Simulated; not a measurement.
# C4H5FN2O at 2 levels of theory: results, times and hardware

C4H5FN2O (SMILES FCOc1ncc[nH]1) has 13 atoms, and is taken here as neutral and with spin multiplicity 3, which need not be its ground state. A run at the PBE0/def2-SVPD level (206 basis functions) needed 9.0 s, on 4 threads of an Arm Neoverse V1. Every run below took under ten seconds.

Neighbour distances include: C–F 1.37 Å, C–O 1.35 to 1.40 Å, C–N 1.30 to 1.39 Å, C–C 1.37 Å. Single point, run with an electronic-structure code. Settings: def2-SVPD (206 functions); unrestricted. PBE0 took 9.0 s on 4 threads of an Arm Neoverse V1. Result: energy −439.06207 hartree.

Another geometry was used too. Neighbour distances include: C–F 1.37 Å, C–O 1.36 to 1.38 Å, C–N 1.30 to 1.38 Å, C–C 1.36 Å. Single point, run with an electronic-structure code. Settings: def2-SVP (137 functions); unrestricted; no search from other starts. r²SCAN-D4 took 3.9 s on 4 threads of an Arm Neoverse V1. Result: energy −439.27200 hartree.

The PBE0/def2-SVPD run was launched with `dft run input.yaml --threads 4 --pin off --max-ram 7830MiB --events-out events.jsonl --progress --plain --runs-dir runs`.

Each time is the wall time of a single run on a host shared with other jobs, which makes it rough. The program was a development build of December 2026, and later builds may differ in speed. Unless noted, its times include a search for a lower state from other starts. The results hold for the settings shown, and need not be converged.
